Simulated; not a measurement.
# The cost of calculations on Te4

Te4 has 4 atoms, and is taken here as neutral and with spin multiplicity 1. A run at the B2PLYP/def2-TZVP level (200 basis functions) finished in 13 s, on 4 threads of an Arm Neoverse N1, building on an earlier run. Every run below took under a minute.

Neighbour distances: Te–Te 2.62 to 2.82 Å. Single points, computed with an electronic-structure code. Settings: def2-TZVP (200 functions); no search from other starts; core potential; started from an earlier run. Hardware for each run: 4 threads of an Arm Neoverse N1.
- PBE-D4 (also forces): 4.2 s; energy −1072.18356 hartree, HOMO–LUMO gap 0.48 eV
- B97M-V: 15 s; energy −1072.12747 hartree, HOMO–LUMO gap 0.50 eV
- r²SCAN-D4: 7.0 s; energy −1072.60713 hartree, HOMO–LUMO gap 0.52 eV
- PBE0-D4: 7.0 s; energy −1072.22406 hartree, HOMO–LUMO gap 1.30 eV
- B2PLYP (16 frozen orbitals): 13 s; energy −1071.47848 hartree

No ratio to PBE-D4 is drawn for the higher levels, since the runs differ in settings.

The B2PLYP run was launched with `dft run in.yaml --threads 4 --pin off --events-out ev --progress --plain --max-ram 8704MiB`.

Times are wall-clock times, each measured once on a shared host, where other jobs can slow it. The program was a development build of December 2026, and later builds may differ in speed. The results hold for the settings shown, and need not be converged.
